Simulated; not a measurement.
# C8H16 at 2 levels of theory: results, times and hardware

C8H16 (SMILES CC1CCCCC1C) has 24 atoms, and is taken here as neutral and with spin multiplicity 3, which need not be its ground state. A run at the B3LYP-D4/def2-TZVP level (344 basis functions) finished in 3.9 min, on 4 threads of an Intel Xeon at 2.5 GHz (Skylake/Cascade Lake).

Neighbour distances: C–C 1.53 to 1.55 Å, C–H 1.09 to 1.10 Å. Single point with forces, run with an electronic-structure code. Settings: def2-TZVP (344 functions); unrestricted. B3LYP-D4 took 3.9 min on 4 threads of an Intel Xeon at 2.5 GHz (Skylake/Cascade Lake). Result: energy −314.37122 hartree, dipole 1.90 D.

Another geometry was used too. Neighbour distances: C–C 1.52 to 1.54 Å, C–H 1.09 to 1.10 Å. Single point, computed with an electronic-structure code. Settings: def2-SVP (192 functions); unrestricted; no search from other starts. r²SCAN-D4 took 17 s on 2 threads of an Intel Xeon Platinum 8259CL (Cascade Lake). Result: energy −313.78177 hartree.

The B3LYP-D4/def2-TZVP run was launched with `dft run input.yaml --threads 4 --pin off --max-ram 11264MiB --backend cpu --events-out ev --progress --plain --runs-dir out`.

Times are wall-clock times, each measured once on a host shared with other jobs, which makes it rough. The program was a development build of December 2026, and later builds may differ in speed. Unless noted, its times include a search for a lower state from other starts. Results belong to these settings; their convergence is not shown here.
